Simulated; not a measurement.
# The cost of calculations on Ca7Si2

Ca7Si2 has 9 atoms, and is taken here as neutral and with spin multiplicity 3, which need not be its ground state. A run at the PBE0-D4/def2-TZVP level (326 basis functions) needed 63 s, on 4 threads of an Intel Xeon 6975P-C (Granite Rapids). Every run below took under five minutes.

Neighbour distances: Ca–Ca 3.53 to 3.88 Å, Ca–Si 2.84 to 3.18 Å, Si–Si 2.39 Å. Single points, computed with an electronic-structure code. Settings: def2-TZVP (326 functions); unrestricted; no search from other starts. Each run used 4 threads of an Intel Xeon 6975P-C (Granite Rapids).

| Method | Energy (hartree) | Wall time | Notes |
| --- | --- | --- | --- |
| PBE-D4 | −5320.35088 | 23 s | started from an earlier run |
| r²SCAN-D4 | −5321.84392 | 1.7 min | started from an earlier run |
| PBE0-D4 | −5320.69674 | 63 s |  |

No ratio to PBE-D4 is drawn for r²SCAN-D4 or PBE0-D4, because of different settings or a start from an earlier run. ⟨S²⟩ of the unrestricted determinant reaches 2.55, against 2.00 for a pure spin state.

The PBE0-D4 run was launched with `dft run in.yaml --threads 4 --pin off --events-out ev --progress --plain --max-ram 8704MiB`.

Times are wall-clock times, each measured once on a host shared with other jobs, which makes it rough. The program was a development build of December 2026, and later builds may differ in speed. Results belong to these settings; their convergence is not shown here.
